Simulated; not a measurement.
# How long does CCSD(T) take for GeH3S3F?

GeH3S3F (SMILES [F][Ge]([SH])([SH])[SH]) has 8 atoms, and is taken here as neutral and with spin multiplicity 1. A run at the CCSD(T)/def2-TZVPP level (247 basis functions) took 4.2 min, on 4 threads of an Arm Neoverse V1.

Neighbour distances: Ge–S 2.20 Å, Ge–F 1.74 Å, S–H 1.34 Å. Single points, computed with an electronic-structure code. Each one ran with 4 threads of an Arm Neoverse V1.

| Method | Basis | Energy (hartree) | Correlation energy (hartree) | HOMO–LUMO gap (eV) | Dipole (D) | Wall time | Notes |
| --- | --- | --- | --- | --- | --- | --- | --- |
| LDA | def2-TZVPP (247 functions) | −3365.53292 | – | 4.12 | – | 1.6 s |  |
| revPBE-D4 | def2-TZVPP (247 functions) | −3373.05218 | – | 4.31 | – | 2.4 s |  |
| B97M-V | def2-TZVPP (247 functions) | −3372.71655 | – | 4.96 | – | 11 s |  |
| r²SCAN-D4 | def2-TZVPP (247 functions) | −3373.31836 | – | 4.77 | 1.92 | 6.5 s | also forces |
| HF | def2-TZVPP (247 functions) | −3369.36217 | – | – | – | 14 s |  |
| BHLYP-D4 | def2-TZVPP (247 functions) | −3373.39127 | – | 8.54 | – | 5.5 s |  |
| HSE06-D4 | def2-TZVPP (247 functions) | −3372.65386 | – | 5.67 | – | 6.0 s |  |
| PBE0-D4 | def2-TZVPP (247 functions) | −3372.67953 | – | 6.44 | – | 5.0 s |  |
| B2PLYP | def2-TZVPP (247 functions) | −3372.64164 | – | – | – | 7.5 s | 25 frozen orbitals |
| MP2 | def2-QZVPP (446 functions) | −3370.80614 | −1.36384 | – | – | 27 s | 25 frozen orbitals |
| RPA@PBE | def2-TZVPP (247 functions) | −3370.92268 | −1.64560 | – | – | 6.0 s | 25 frozen orbitals |
| CCSD(T) | def2-TZVPP (247 functions) | −3370.48177 | −1.11961 | – | – | 4.2 min | 25 frozen orbitals |

At the same numerical settings on the same kind of machine, B2PLYP/def2-TZVPP took about 4.6 times as long as LDA/def2-TZVPP, RPA@PBE/def2-TZVPP about 3.6 times and CCSD(T)/def2-TZVPP about 150 times. No ratio to LDA/def2-TZVPP is drawn for r²SCAN-D4/def2-TZVPP or MP2/def2-QZVPP, since the runs differ in settings.

The CCSD(T)/def2-TZVPP run was launched with `dft run in.yaml --threads 4 --pin off --events-out ev --progress --plain --max-ram 10444MiB`.

Times are wall-clock times, each measured once on a host shared with other jobs, which makes it rough. The times of the program are those of a development build of December 2026. Unless noted, its times include a search for a lower state from other starts. Results belong to these settings; their convergence is not shown here.
